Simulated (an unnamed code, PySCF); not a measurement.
# C5H8B2S at 3 levels of theory: results, times and hardware

C5H8B2S (SMILES CSC1=CBC=CB1) has 16 atoms, and is taken here as neutral and with spin multiplicity 1.

Neighbour distances include: C–S 1.76 to 1.82 Å, C–C 1.35 to 1.36 Å, B–C 1.53 to 1.56 Å, C–H 1.09 Å. Single points, run with the unnamed code. Hardware for each run: 4 threads of an Arm Neoverse V2.

| Method | Basis | Energy (hartree) | Wall time | Notes |
| --- | --- | --- | --- | --- |
| r²SCAN-D4 | def2-SVP (156 functions) | −642.70268 | 2.0 s | no search from other starts |
| HF | STO-3G (52 functions) | −633.56809 | 0.18 s |  |

No ratio is drawn from the two times, since the runs differ in settings.

Neighbour distances include: C–S 1.76 to 1.82 Å, C–C 1.35 to 1.36 Å, B–C 1.53 to 1.56 Å, C–H 1.09 Å. TDDFT calculation with polarisability and fields on a grid, computed with PySCF 2.14.0 (with in-house routines). Settings: def2-SVPD (231 functions); density fitting; PBE0 (6 singlets and 2 triplets). Result: lowest singlet excitation 2.13 eV, HOMO–LUMO gap 3.05 eV.

The r²SCAN-D4/def2-SVP run was launched with `dft run input.yaml --threads 4 --pin off --max-ram 7830MiB --events-out events.jsonl --progress --plain --runs-dir runs`.

Times are wall-clock times, each measured once on a shared host, where other jobs can slow it. The times of the unnamed code are those of a development build of December 2026. Unless noted, its times include a search for a lower state from other starts. Results belong to these settings; their convergence is not shown here.
